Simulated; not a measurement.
# C5H5BrN2: results and run times by method

C5H5BrN2 (SMILES BrC=Cc1ccn[nH]1) has 13 atoms, and is taken here as neutral and with spin multiplicity 1. A run at the r²SCAN-D4/def2-SVP level (155 basis functions) needed 2.7 s, on 4 threads of an Arm Neoverse V1.

Neighbour distances include: C–Br 1.89 Å, N–N 1.32 Å, C–N 1.32 to 1.36 Å, C–C 1.33 to 1.44 Å. Single points, computed with an electronic-structure code. Each one ran with 4 threads of an Arm Neoverse V1.

| Method | Basis | Energy (hartree) | Wall time | Notes |
| --- | --- | --- | --- | --- |
| r²SCAN-D4 | def2-SVP (155 functions) | −2876.44904 | 2.7 s | no search from other starts |
| HF | STO-3G (58 functions) | −2842.01235 | 0.28 s |  |

No cost ratio is given, since the runs differ in settings.

The r²SCAN-D4/def2-SVP run was launched with `dft run input.yaml --threads 4 --pin off --max-ram 7830MiB --events-out events.jsonl --progress --plain --runs-dir runs`.

Times are wall-clock times, each measured once on a host shared with other jobs, which makes it rough. The program was a development build of December 2026, and later builds may differ in speed. Unless noted, its times include a search for a lower state from other starts. The results hold for the settings shown, and need not be converged.
